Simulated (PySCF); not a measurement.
Timings for C7H9FO: BP86 and PBE0

C7H9FO (SMILES C#CC(=CF)COCC) has 18 atoms, and is taken here as neutral and with spin multiplicity 1. An NMR calculation at the PBE0/pcSseg-1 level (198 basis functions) took 24 s in PySCF, on 1 thread of an Intel Xeon 6975P-C (Granite Rapids). Every run below took under a minute.

Neighbour distances: C–F 1.34 Å, C–O 1.41 Å, C–C 1.20 to 1.53 Å, C–H 1.05 to 1.10 Å. NMR calculations, computed with PySCF 2.14.0 (with in-house routines). Settings: density fitting.

Method  Basis                     Mean C shielding (ppm)  Mean H shielding (ppm)  HOMO–LUMO gap (eV)  Wall time  Hardware                                               Notes
BP86    pcSseg-0 (99 functions)   100.7                   29.54                   4.04                34 s       1 thread, Intel Xeon Platinum 8488C (Sapphire Rapids)  continuum solvent, dichloromethane; also field gradients and a triplet excitation
PBE0    pcSseg-1 (198 functions)  100.0                   28.41                   6.29                24 s       1 thread, Intel Xeon 6975P-C (Granite Rapids)

No ratio is drawn from the two times, since the runs differ in hardware and settings.

Times are wall-clock times, each measured once on a shared host, where other jobs can slow it. The results hold for the settings shown, and need not be converged.
